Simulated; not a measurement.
# C2H3OS at 6 levels of theory: results, times and hardware

C2H3OS (SMILES C#CS[OH2+]) has 7 atoms, and is taken here with a charge of +1 and with spin multiplicity 1. A run at the CCSD(T)/def2-TZVPP level (177 basis functions) finished in 53 s, on 2 threads of an Intel Xeon Platinum 8175M (Skylake). Every run below took under a minute.

Neighbour distances include: S–O 1.85 Å, C–S 1.63 Å, C–C 1.21 Å, O–H 0.97 Å. Single points, computed with an electronic-structure code. Settings: def2-TZVPP (177 functions). Each one ran with 2 threads of an Intel Xeon Platinum 8175M (Skylake).

| Method | Energy (hartree) | Correlation energy (hartree) | HOMO–LUMO gap (eV) | Wall time | Notes |
| --- | --- | --- | --- | --- | --- |
| PBE-D4 | −550.75499 | – | – | 3.2 s |  |
| r²SCAN-D4 | −550.98292 | – | – | 5.5 s |  |
| B3LYP-D4 | −551.12145 | – | – | 5.5 s |  |
| PBE0-D4 | −550.78030 | – | 3.73 | 4.4 s |  |
| ωB97M-V | −551.01955 | – | – | 12 s |  |
| CCSD(T) | −550.32085 | −0.76770 | – | 53 s | 8 frozen orbitals |

On like hardware and at like settings, r²SCAN-D4 took about 1.7 times as long as PBE-D4, ωB97M-V about 3.6 times and CCSD(T) about 17 times.

The CCSD(T) run was launched with `dft run in.yaml --threads 2 --pin off --events-out ev --progress --plain --max-ram 4352MiB`.

Times are wall-clock times, each measured once on a shared host, where other jobs can slow it. The program was a development build of December 2026, and later builds may differ in speed. Unless noted, its times include a search for a lower state from other starts. The results hold for the settings shown, and need not be converged.
